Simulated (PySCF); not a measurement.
# What KT3 and PBE0 cost for C5H7BrSi

C5H7BrSi (SMILES CC#C[SiH]1CC1Br) has 14 atoms, and is taken here as neutral and with spin multiplicity 1. An NMR calculation at the PBE0/pcSseg-1 level (185 basis functions) needed 54 s in PySCF, on 1 thread of an Arm Neoverse N1. Every run below took under a minute.

Neighbour distances include: C–Br 1.95 Å, Si–C 1.83 to 1.90 Å, C–C 1.21 to 1.53 Å, Si–H 1.45 Å. NMR calculation with field gradients, computed with PySCF 2.14.0 (with in-house routines). Settings: pcSseg-1 (185 functions); density fitting. PBE0 took 54 s on 1 thread of an Arm Neoverse N1. Result: mean C shielding 137.4 ppm, mean H shielding 29.48 ppm, HOMO–LUMO gap 5.90 eV.

Neighbour distances include: C–Br 1.95 Å, Si–C 1.83 to 1.90 Å, C–C 1.21 to 1.53 Å, Si–H 1.45 Å. NMR calculation, run with PySCF 2.14.0 (with in-house routines). Settings: pcSseg-1 (185 functions); density fitting; continuum solvent, chloroform. KT3 took 15 s on 1 thread of an Arm Neoverse V2. Result: mean C shielding 138.1 ppm, mean H shielding 29.33 ppm, HOMO–LUMO gap 4.01 eV.

Times are wall-clock times, each measured once on a host shared with other jobs, which makes it rough. The results hold for the settings shown, and need not be converged.
